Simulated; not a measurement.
# The cost of calculations on GaSiH3BrF

GaSiH3BrF has 7 atoms, and is taken here as neutral and with spin multiplicity 1. A run at the r²SCAN-D4/def2-SVP level (111 basis functions) took 2.5 s, on 2 threads of an AMD EPYC 7R43 (Zen 3).

Neighbour distances: Ga–Br 2.44 Å, Si–F 1.65 Å, Si–H 1.45 to 1.46 Å. No bond of normal length joins GaBr and SiH3F, which come within 2.62 Å. Single points, computed with an electronic-structure code. Each one ran with 2 threads of an AMD EPYC 7R43 (Zen 3).
- r²SCAN-D4 (def2-SVP, 111 functions; no search from other starts): 2.5 s; energy −4889.43851 hartree, HOMO–LUMO gap 4.18 eV
- HF (STO-3G, 53 functions): 3.6 s; energy −4830.94732 hartree

No cost ratio is given, since the runs differ in settings.

The r²SCAN-D4/def2-SVP run was launched with `dft run input.yaml --threads 2 --pin off --max-ram 4350MiB --events-out events.jsonl --progress --plain --runs-dir runs`.

Each time is the wall time of a single run on a host shared with other jobs, which makes it rough. The program was a development build of December 2026, and later builds may differ in speed. Unless noted, its times include a search for a lower state from other starts. The results hold for the settings shown, and need not be converged.
